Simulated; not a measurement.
# C4H2ClN3 at 2 levels of theory: results, times and hardware

C4H2ClN3 (SMILES N#Cn1cc(Cl)cn1) has 10 atoms, and is taken here as neutral and with spin multiplicity 1. A run at the r²SCAN-D4/def2-SVP level (126 basis functions) needed 3.6 s, on 2 threads of an Arm Neoverse V1. Every run below took under ten seconds.

Neighbour distances include: C–Cl 1.71 Å, N–N 1.34 Å, C–N 1.14 to 1.37 Å, C–C 1.37 to 1.42 Å. Single points, computed with an electronic-structure code. Each run used 2 threads of an Arm Neoverse V1.
- r²SCAN-D4 (def2-SVP, 126 functions; no search from other starts): 3.6 s; energy −777.42742 hartree, HOMO–LUMO gap 4.73 eV
- HF (STO-3G, 46 functions): 0.30 s; energy −766.49477 hartree

No cost ratio is given, since the runs differ in settings.

The r²SCAN-D4/def2-SVP run was launched with `dft run input.yaml --threads 2 --pin off --max-ram 5220MiB --events-out events.jsonl --progress --plain --runs-dir runs`.

Each time is the wall time of a single run on a host shared with other jobs, which makes it rough. The times of the program are those of a development build of December 2026. Unless noted, its times include a search for a lower state from other starts. Results belong to these settings; their convergence is not shown here.
